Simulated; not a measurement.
# The cost of calculations on As3P3

As3P3 has 6 atoms, and is taken here as neutral and with spin multiplicity 1. A run at the CCSD(T)/def2-SVP level (150 basis functions) finished in 24 s, on 4 threads of an AMD EPYC 7B13 (Zen 3), building on an earlier run. Every run below took under a minute.

Neighbour distances: As–As 2.50 to 2.55 Å, As–P 2.38 to 2.44 Å, P–P 2.27 to 2.32 Å. Single points, run with an electronic-structure code. Settings: no search from other starts; started from an earlier run. Each one ran with 4 threads of an AMD EPYC 7B13 (Zen 3).

| Method | Basis | Energy (hartree) | Correlation energy (hartree) | HOMO–LUMO gap (eV) | Dipole (D) | Wall time | Notes |
| --- | --- | --- | --- | --- | --- | --- | --- |
| PBE-D4 | def2-TZVP (255 functions) | −7730.38667 | – | 1.92 | 0.83 | 4.3 s | also forces |
| B97M-V | def2-TZVP (255 functions) | −7730.30772 | – | 2.30 | – | 13 s |  |
| r²SCAN-D4 | def2-TZVP (255 functions) | −7731.71949 | – | 2.17 | – | 7.5 s |  |
| PBE0-D4 | def2-TZVP (255 functions) | −7730.64018 | – | 3.52 | – | 11 s |  |
| ωB97M-V | def2-TZVP (255 functions) | −7731.38489 | – | 7.15 | – | 19 s |  |
| CCSD(T) | def2-SVP (150 functions) | −7724.78166 | −1.08558 | – | – | 24 s | 42 frozen orbitals |

No ratio to PBE-D4/def2-TZVP is drawn for the higher levels, since the runs differ in settings.

The CCSD(T)/def2-SVP run was launched with `dft run in.yaml --threads 4 --pin off --events-out ev --progress --plain --max-ram 4787MiB`.

Each time is the wall time of a single run on a shared host, where other jobs can slow it. The program was a development build of December 2026, and later builds may differ in speed. The results hold for the settings shown, and need not be converged.
